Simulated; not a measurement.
What HF and r²SCAN cost for GeCl4

GeCl4 has 5 atoms, and is taken here as neutral and with spin multiplicity 1. A run at the r²SCAN-D4/def2-SVP level (104 basis functions) took 2.1 s, on 2 threads of an Arm Neoverse V1. Every run below took under ten seconds.

Neighbour distances: Ge–Cl 2.18 to 2.19 Å, Cl–Cl 2.01 Å. No bond of normal length joins Cl2 and GeCl2, which come within 2.95 Å. Single points, run with an electronic-structure code. Each one ran with 2 threads of an Arm Neoverse V1.

Method     Basis                     Energy (hartree)  Wall time  Notes
r²SCAN-D4  def2-SVP (104 functions)  −3916.88895       2.1 s      no search from other starts
HF         STO-3G (54 functions)     −3870.11382       0.32 s

No ratio is drawn from the two times, since the runs differ in settings.

The r²SCAN-D4/def2-SVP run was launched with:
    dft run input.yaml --threads 2 --pin off --max-ram 4350MiB --events-out events.jsonl --progress --plain --runs-dir runs

Each time is the wall time of a single run on a host shared with other jobs, which makes it rough. The times of the program are those of a development build of December 2026. Unless noted, its times include a search for a lower state from other starts. Results belong to these settings; their convergence is not shown here.
